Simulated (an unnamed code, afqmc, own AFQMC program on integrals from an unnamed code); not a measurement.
B2H2: results and run times by method

B2H2 has 4 atoms, and is taken here with a charge of +1 and with spin multiplicity 2.

Neighbour distances: B–B 1.59 Å, B–H 1.20 Å. Single points, run with the unnamed code.

Method    Basis                       Energy (hartree)  Correlation energy (hartree)  Wall time  Hardware                                            Notes
PBE       cc-pVDZ (38 functions)      −50.28074         –                             1.2 s      1 thread, AMD EPYC 7R13 (Zen 3)                     unrestricted
revPBE    cc-pVDZ (38 functions)      −50.36602         –                             1.3 s      1 thread, AMD EPYC 7R13 (Zen 3)                     unrestricted
r²SCAN    cc-pVDZ (38 functions)      −50.33897         –                             2.2 s      1 thread, AMD EPYC 7R13 (Zen 3)                     unrestricted
HF        cc-pVDZ (38 functions)      −50.07736         –                             0.22 s     1 thread, AMD EPYC 7R13 (Zen 3)                     unrestricted
B3LYP     cc-pVDZ (38 functions)      −50.38677         –                             1.1 s      1 thread, AMD EPYC 7R13 (Zen 3)                     unrestricted
PBE0      cc-pVDZ (38 functions)      −50.29946         –                             1.2 s      1 thread, AMD EPYC 7R13 (Zen 3)                     unrestricted
ωB97M-V   cc-pVDZ (38 functions)      −50.34252         –                             3.1 s      1 thread, AMD EPYC 7R13 (Zen 3)                     unrestricted
B2PLYP    cc-pVDZ (38 functions)      −50.31639         –                             1.2 s      1 thread, AMD EPYC 7R13 (Zen 3)                     2 frozen orbitals; unrestricted
RPA@PBE   cc-pVDZ (38 functions)      −50.30644         −0.24389                      1.9 s      1 thread, AMD EPYC 7R13 (Zen 3)                     2 frozen orbitals; unrestricted
CCSD(T)   cc-pVDZ (38 functions)      −50.21325         −0.13589                      1.2 s      1 thread, AMD EPYC 7R13 (Zen 3)                     2 frozen orbitals; unrestricted
CCSD(T)   def2-QZVPP (174 functions)  −50.25884         −0.16712                      4.9 s      1 × NVIDIA H100 + 1 thread, AMD EPYC 7R13 (Zen 3)   2 frozen orbitals; unrestricted
CCSDT(Q)  cc-pVDZ (38 functions)      −50.21422         −0.13686                      6.0 s      1 thread, AMD EPYC 7R13 (Zen 3)                     2 frozen orbitals; unrestricted
CCSDTQ    cc-pVDZ (38 functions)      −50.21423         −0.13687                      20 s       1 × NVIDIA H100 + 2 threads, AMD EPYC 7R13 (Zen 3)  2 frozen orbitals; unrestricted
full CI   6-31G (22 functions)        −50.15417         –                             20 s       1 thread, Arm Neoverse N1                           2 frozen orbitals; restricted open-shell

No ratio to PBE/cc-pVDZ is drawn for the higher levels, because of different hardware or settings or searches for a lower state. CCSDTQ/cc-pVDZ lies 0.98 millihartree below CCSD(T)/cc-pVDZ.

The geometry is the same as above. Single point, computed with afqmc (an in-house AFQMC program). Settings: cc-pVTZ (88 functions); unrestricted; 7 correlated electrons; integrals made beforehand. AFQMC/CISD (phaseless, with the CISD trial state; statistical error 0.15 millihartree) result: energy −50.24958 hartree.

Another geometry was used too. Neighbour distances: B–B 1.76 Å, B–H 1.20 Å. Single points, computed with the unnamed code. Settings: 6-31G (22 functions).

Method   Energy (hartree)  Wall time  Hardware                                           Notes
PBE      −50.28211         0.81 s     1 thread, Arm Neoverse V1                          unrestricted
full CI  −50.16470         20 s       1 × NVIDIA H100 + 1 thread, AMD EPYC 7R13 (Zen 3)  2 frozen orbitals; restricted open-shell

No ratio is drawn from the two times, since the runs differ in hardware and settings.

The AFQMC/CISD/cc-pVTZ run was launched with:
    afqmc ham --method phaseless --trial cisd --walkers 800 --populations 20 --least-time 60 --time-step 0.005 --steps-per-block 50 --equilibration-blocks 28 --max-blocks 4000 --target-error 0.00016 --factor-cut 1e-05 --start spin_pure --seed 9270 --release-times 0.24,0.51,0.99,1.62,2.4 --release-step 0.03 --release-every 3 --taylor-order 6

Each time is the wall time of a single run on a shared host, where other jobs can slow it. Other jobs may have used the GPU too. The unnamed code was a development build of December 2026, and later builds may differ in speed. Unless noted, its times include a search for a lower state from other starts. Results belong to these settings; their convergence is not shown here.
